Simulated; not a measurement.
# Cd7S6Cl2 at 3 levels of theory: results, times and hardware

Cd7S6Cl2 has 15 atoms, and is taken here with a charge of +1 and with spin multiplicity 2. A run at the PBE0-D4/def2-TZVP level (576 basis functions) took 15 s, on one NVIDIA H100 GPU and 2 threads of an AMD EPYC 7R13 (Zen 3). Every run below took under a minute.

Neighbour distances: Cd–Cd 3.19 to 3.59 Å, Cd–Cl 2.45 to 2.62 Å, Cd–S 2.32 to 2.92 Å. Single points, computed with an electronic-structure code. Settings: def2-TZVP (576 functions); unrestricted; no search from other starts; density fitting; core potential. Hardware for each run: one NVIDIA H100 GPU and 2 threads of an AMD EPYC 7R13 (Zen 3).

| Method | Energy (hartree) | Wall time | Notes |
| --- | --- | --- | --- |
| PBE-D4 | −4482.99244 | 9.0 s | started from an earlier run |
| CAM-B3LYP-D4 | −4484.17970 | 14 s | started from an earlier run |
| PBE0-D4 | −4483.16917 | 15 s |  |

No ratio to PBE-D4 is drawn for CAM-B3LYP-D4 or PBE0-D4, because of different settings or a start from an earlier run.

The PBE0-D4 run was launched with `dft run in.yaml --threads 2 --pin off --events-out ev --progress --plain --max-ram 22528MiB --backend cuda --devices 0, --max-vram 18GiB`.

Each time is the wall time of a single run on a host shared with other jobs, which makes it rough. Other jobs may have used the GPU too. The program was a development build of December 2026, and later builds may differ in speed. The results hold for the settings shown, and need not be converged.
